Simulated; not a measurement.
# C5H7AlClFO2: results and run times by method

C5H7AlClFO2 has 17 atoms, and is taken here with a charge of +1 and with spin multiplicity 2. A run at the CCSD(T)/def2-TZVPP level (430 basis functions) took 5.6 min, on one NVIDIA H100 GPU and 4 threads of an AMD EPYC 7R13 (Zen 3).

Neighbour distances include: Al–Cl 2.10 Å, Al–F 1.65 Å, Al–O 1.80 Å, C–O 1.28 Å. Single points, run with an electronic-structure code. Settings: unrestricted. Each one ran with one NVIDIA H100 GPU and 4 threads of an AMD EPYC 7R13 (Zen 3).

| Method | Basis | Energy (hartree) | Correlation energy (hartree) | Wall time | Notes |
| --- | --- | --- | --- | --- | --- |
| PBE-D4 | def2-TZVPP (430 functions) | −1146.98251 | – | 39 s |  |
| r²SCAN-D4 | def2-TZVPP (430 functions) | −1147.52764 | – | 35 s |  |
| B3LYP-D4 | def2-TZVPP (430 functions) | −1147.86078 | – | 25 s |  |
| PBE0-D4 | def2-TZVPP (430 functions) | −1147.04964 | – | 23 s |  |
| ωB97M-V | def2-TZVPP (430 functions) | −1147.60470 | – | 22 s |  |
| B2PLYP | def2-TZVPP (430 functions) | −1147.22314 | – | 17 s | 18 frozen orbitals |
| MP2 | def2-QZVPP (806 functions) | −1146.07111 | −1.85948 | 31 s | 18 frozen orbitals |
| CCSD(T) | def2-TZVPP (430 functions) | −1146.02956 | −1.85880 | 5.6 min | 18 frozen orbitals |

No ratio to PBE-D4/def2-TZVPP is drawn for the higher levels, because of different settings or searches for a lower state.

The CCSD(T)/def2-TZVPP run was launched with `dft run in.yaml --threads 4 --pin off --events-out ev --progress --plain --max-ram 66560MiB --backend cuda --devices 0, --max-vram 37GiB`.

Each time is the wall time of a single run on a shared host, where other jobs can slow it. Other jobs may have used the GPU too. The program was a development build of December 2026, and later builds may differ in speed. Unless noted, its times include a search for a lower state from other starts. Results belong to these settings; their convergence is not shown here.
